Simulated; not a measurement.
The cost of calculations on NaGeSiH5

NaGeSiH5 (SMILES [Na][GeH2][SiH3]) has 8 atoms, and is taken here as neutral and with spin multiplicity 1. A run at the CCSD(T)/def2-TZVP level (147 basis functions) finished in 67 s, on 1 thread of an Intel Xeon at 2.5 GHz (Skylake/Cascade Lake). Every run below took under five minutes.

Neighbour distances: Ge–Si 2.39 Å, Na–Ge 2.75 Å, Ge–H 1.56 Å, Si–H 1.50 Å. Single points, run with an electronic-structure code. Each one ran with 1 thread of an Intel Xeon at 2.5 GHz (Skylake/Cascade Lake).

Method   Basis                       Energy (hartree)  Correlation energy (hartree)  HOMO–LUMO gap (eV)  Dipole (D)  Wall time  Notes
PBE0     def2-TZVPD (177 functions)  −2531.31352       –                             3.64                8.50        14 s       also forces
CCSD(T)  def2-TZVP (147 functions)   −2529.68379       −0.61436                      –                   –           67 s       15 frozen orbitals

No ratio is drawn from the two times, since the runs differ in settings.

Another geometry was used too. Neighbour distances: Ge–Si 2.32 Å, Na–Ge 2.66 Å, Ge–H 1.56 Å, Si–H 1.46 to 1.47 Å. Single point, computed with an electronic-structure code. Settings: def2-SVP (90 functions); no search from other starts. r²SCAN-D4 took 4.5 s on 1 thread of an Intel Xeon at 2.5 GHz (Skylake/Cascade Lake). Result: energy −2531.31159 hartree.

The CCSD(T)/def2-TZVP run was launched with:
    dft run input.yaml --threads 1 --pin off --max-ram 2610MiB --events-out events.jsonl --progress --plain --runs-dir runs

Times are wall-clock times, each measured once on a host shared with other jobs, which makes it rough. The program was a development build of December 2026, and later builds may differ in speed. Unless noted, its times include a search for a lower state from other starts. Results belong to these settings; their convergence is not shown here.
